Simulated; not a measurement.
# What HF and r²SCAN cost for CH3AlFO

CH3AlFO has 7 atoms, and is taken here as neutral and with spin multiplicity 2. A run at the r²SCAN-D4/def2-SVP level (75 basis functions) needed 4.5 s, on 1 thread of an Intel Xeon at 2.5 GHz (Skylake/Cascade Lake). Every run below took under ten seconds.

Neighbour distances include: Al–F 1.65 Å, Al–O 1.73 Å, Al–C 2.16 Å, C–O 1.36 Å. Single points, computed with an electronic-structure code. Settings: unrestricted. Each run used 1 thread of an Intel Xeon at 2.5 GHz (Skylake/Cascade Lake).

| Method | Basis | Energy (hartree) | Wall time | Notes |
| --- | --- | --- | --- | --- |
| r²SCAN-D4 | def2-SVP (75 functions) | −457.07534 | 4.5 s | no search from other starts |
| HF | STO-3G (27 functions) | −450.06789 | 0.43 s |  |

No cost ratio is given, since the runs differ in settings.

The r²SCAN-D4/def2-SVP run was launched with `dft run input.yaml --threads 1 --pin off --max-ram 2610MiB --events-out events.jsonl --progress --plain --runs-dir runs`.

Each time is the wall time of a single run on a shared host, where other jobs can slow it. The times of the program are those of a development build of December 2026. Unless noted, its times include a search for a lower state from other starts. The results hold for the settings shown, and need not be converged.
